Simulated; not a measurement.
# GaAlH3Cl at 3 levels of theory: results, times and hardware

GaAlH3Cl has 6 atoms, and is taken here as neutral and with spin multiplicity 1. A run at the CCSD(T)/def2-TZVP level (140 basis functions) needed 13 s, on 1 thread of an Intel Xeon 6975P-C (Granite Rapids).

Neighbour distances: Ga–Cl 2.58 Å, Al–Cl 2.33 Å, Al–H 1.59 to 1.71 Å. Single points, computed with an electronic-structure code. Hardware for each run: 1 thread of an Intel Xeon 6975P-C (Granite Rapids).
- PBE0 (def2-TZVPD, 170 functions; also forces): 5.7 s; energy −2628.84849 hartree, HOMO–LUMO gap 5.48 eV, dipole 3.37 D
- CCSD(T) (def2-TZVP, 140 functions; 19 frozen orbitals): 13 s; energy −2627.03839 hartree, correlation energy −0.53774 hartree

No cost ratio is given, since the runs differ in settings.

Another geometry was used too. Neighbour distances: Ga–Cl 2.29 Å, Al–Cl 2.19 Å, Al–H 1.57 to 1.64 Å. Single point, computed with an electronic-structure code. Settings: def2-SVP (83 functions); no search from other starts. r²SCAN-D4 took 1.6 s on 1 thread of an Intel Xeon 6975P-C (Granite Rapids). Result: energy −2628.78777 hartree, HOMO–LUMO gap 3.41 eV.

The CCSD(T)/def2-TZVP run was launched with `dft run input.yaml --threads 1 --pin off --max-ram 2610MiB --events-out events.jsonl --progress --plain --runs-dir runs`.

Each time is the wall time of a single run on a shared host, where other jobs can slow it. The times of the program are those of a development build of December 2026. Unless noted, its times include a search for a lower state from other starts. The results hold for the settings shown, and need not be converged.
